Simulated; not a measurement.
# What r²SCAN and CCSD(T) cost for CH2AlS2

CH2AlS2 (SMILES [S-][Al]1[CH2][S]1) has 6 atoms, and is taken here with a charge of −1 and with spin multiplicity 1. A run at the CCSD(T)/def2-SVPD level (114 basis functions) finished in 6.0 s, on 2 threads of an Arm Neoverse V1. Every run below took under ten seconds.

Neighbour distances: Al–S 2.07 to 2.21 Å, C–S 1.91 Å, Al–C 1.95 Å, C–H 1.10 Å. Single points, computed with an electronic-structure code. Each one ran with 2 threads of an Arm Neoverse V1.
- PBE0 (def2-TZVPD, 190 functions; also forces): 5.4 s; energy −1077.86371 hartree, HOMO–LUMO gap 4.56 eV
- MP2 (def2-TZVPPD, 221 functions; 16 frozen orbitals): 3.9 s; energy −1076.76478 hartree, correlation energy −0.59699 hartree
- CCSD(T) (def2-SVPD, 114 functions; 16 frozen orbitals): 6.0 s; energy −1076.32617 hartree, correlation energy −0.54529 hartree

No ratio to PBE0/def2-TZVPD is drawn for MP2/def2-TZVPPD or CCSD(T)/def2-SVPD, since the runs differ in settings.

Another geometry was used too. Neighbour distances: Al–S 2.08 to 2.23 Å, C–S 1.94 Å, Al–C 1.99 Å, C–H 1.09 to 1.10 Å. Single point, run with an electronic-structure code. Settings: def2-SVPD (114 functions); no search from other starts. r²SCAN-D4 took 1.9 s on 2 threads of an Arm Neoverse V1. Result: energy −1077.81559 hartree.

The CCSD(T)/def2-SVPD run was launched with `dft run input.yaml --threads 2 --pin off --max-ram 4350MiB --events-out events.jsonl --progress --plain --runs-dir runs`.

Each time is the wall time of a single run on a host shared with other jobs, which makes it rough. The times of the program are those of a development build of December 2026. Unless noted, its times include a search for a lower state from other starts. Results belong to these settings; their convergence is not shown here.
